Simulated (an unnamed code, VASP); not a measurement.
# SnH4O2Cl2 at 2 levels of theory: results, times and hardware

The system is a periodic cell of composition SnH4O2Cl2. A run at the r²SCAN level (36 atoms, 3×3×3 k mesh) finished in 2.6 min in the unnamed code, on 1 thread of an Arm Neoverse V2.

Cell: 36 atoms, space group P2_1/c, edges of 9.249, 7.223 and 8.998 Å, angles of 90°, 114.2° and 90°, 15.23 Å³ per atom. Single points with forces, stress, populations and field gradients, run with the unnamed code. Settings: a 3×3×3 k mesh; no spin polarisation. Each one ran with 1 thread of an Arm Neoverse V2.
- PBE (plane waves to 420 eV with PAW): 81 s; gap 3.89 eV, pressure 0.1 GPa, largest force 0.373 eV/Å
- r²SCAN (plane waves to 500 eV with PAW): 2.6 min; gap 4.28 eV, pressure −1.9 GPa, largest force 0.822 eV/Å

No cost ratio is given, since the runs differ in settings.

The cell is the same as above. Single point with forces, stress and field gradients, run with VASP 6.6.1. Settings: plane waves to 580 eV with PAW (Cl, H, O, Sn_d); a 3×3×3 k mesh; no spin polarisation. r²SCAN result: gap 4.27 eV, pressure −1.9 GPa, largest force 0.685 eV/Å.

The forces show that the atoms are well away from equilibrium.

The r²SCAN (unnamed code) run was launched with `dft run input.yaml --threads 1 --pin off --max-ram 2560MiB --backend cpu --events-out ev --progress --plain --runs-dir out`.

Each time is the wall time of a single run on a host shared with other jobs, which makes it rough. The times of the unnamed code are those of a development build of December 2026. Gaps are read on the k mesh, which can miss the band edges. The results hold for the settings shown, and need not be converged.
